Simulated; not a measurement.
Timings for Zr3O6: PBE, RPA@PBE and more

Zr3O6 has 9 atoms, and is taken here as neutral and with spin multiplicity 1. A run at the RPA@PBE/def2-TZVP level (306 basis functions) took 21 s, on 4 threads of an Arm Neoverse V1, building on an earlier run.

Neighbour distances: Zr–Zr 3.12 to 3.15 Å, Zr–O 1.78 to 2.23 Å. Single points, run with an electronic-structure code. Each run used 4 threads of an Arm Neoverse V1.

Method     Basis                      Energy (hartree)  Correlation energy (hartree)  HOMO–LUMO gap (eV)  Dipole (D)  Wall time  Notes
PBE-D4     def2-TZVP (306 functions)  −592.87404        –                             1.60                –           6.0 s      no search from other starts; core potential; started from an earlier run
revPBE-D4  def2-TZVP (306 functions)  −593.27107        –                             1.59                –           6.5 s      no search from other starts; core potential; started from an earlier run
r²SCAN-D4  def2-TZVP (306 functions)  −593.13106        –                             2.19                –           13 s       no search from other starts; core potential; started from an earlier run
HF         STO-3G (111 functions)     −10953.47730      –                             9.48                –           2.9 s      no search from other starts
B3LYP-D4   def2-TZVP (306 functions)  −593.30655        –                             2.99                –           11 s       no search from other starts; core potential; started from an earlier run
PBE0-D4    STO-3G (111 functions)     −10959.29144      –                             –                   8.30        6.5 s      also forces
MP2        def2-TZVP (306 functions)  −591.85151        −2.41617                      –                   –           12 s       6 frozen orbitals; no search from other starts; core potential; started from an earlier run
RPA@PBE    def2-TZVP (306 functions)  −592.69240        −3.44315                      –                   –           21 s       6 frozen orbitals; no search from other starts; core potential; started from an earlier run

No ratio to PBE-D4/def2-TZVP is drawn for the higher levels, because of different settings or a start from an earlier run.

The RPA@PBE/def2-TZVP run was launched with:
    dft run in.yaml --threads 4 --pin off --events-out ev --progress --plain --max-ram 6963MiB

Times are wall-clock times, each measured once on a host shared with other jobs, which makes it rough. The program was a development build of December 2026, and later builds may differ in speed. Unless noted, its times include a search for a lower state from other starts. The results hold for the settings shown, and need not be converged.
